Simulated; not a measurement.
NbPSe: results and run times by method

The system is a crystal of composition NbPSe. A run at the HSE06 level (6 atoms, 4×4×4 k mesh) needed 43 s, on 4 threads of an Arm Neoverse V2.

Cell: 6 atoms, space group Immm, edges of 6.892 Å, angles of 150.4°, 139° and 51.4°, 17.59 Å³ per atom. Single points with forces and stress, run with an electronic-structure code. Settings: no spin polarisation.

Method  Basis        k mesh    Gap (eV)  Pressure (GPa)  Largest force (eV/Å)  Wall time  Hardware                          Notes
PBE     PAW, 420 eV  6×6×6     none      0.9             0.118                 3.7 s      4 threads, Arm Neoverse V2        also fields on a grid
r²SCAN  PAW, 500 eV  10×10×10  none      0.0             0.033                 36 s       2 threads, AMD EPYC 7R13 (Zen 3)  also bands on a path
HSE06   PAW, 420 eV  4×4×4     none      −3.1            0.152                 43 s       4 threads, Arm Neoverse V2

No ratio to PBE is drawn for r²SCAN or HSE06, since the runs differ in hardware or settings.

Starting cell: 6 atoms, space group Immm, edges of 6.842 Å, angles of 150.7°, 138.7° and 51.4°, 17.15 Å³ per atom. Relaxations of cell and atoms, run with an electronic-structure code. Settings: an 8×8×8 k mesh; no spin polarisation.

Method  Basis        Relaxed volume (Å³/atom)  Gap (eV)  Wall time  Hardware
PBEsol  PAW, 420 eV  17.03                     none      5.6 min    1 thread, Intel Xeon at 2.5 GHz (Skylake/Cascade Lake)
r²SCAN  PAW, 500 eV  17.62                     none      1.7 min    1 thread, AMD EPYC 9R45 (Zen 5)

No ratio is drawn from the two times, since the runs differ in hardware and settings.

The HSE06 run was launched with:
    dft run input.yaml --threads 4 --pin off --max-ram 4608MiB --backend cpu --events-out ev --progress --plain --runs-dir out

Each time is the wall time of a single run on a shared host, where other jobs can slow it. The times of the program are those of a development build of December 2026. The 4×4×4 mesh is coarse, and a denser one would cost more. The results hold for the settings shown, and need not be converged.
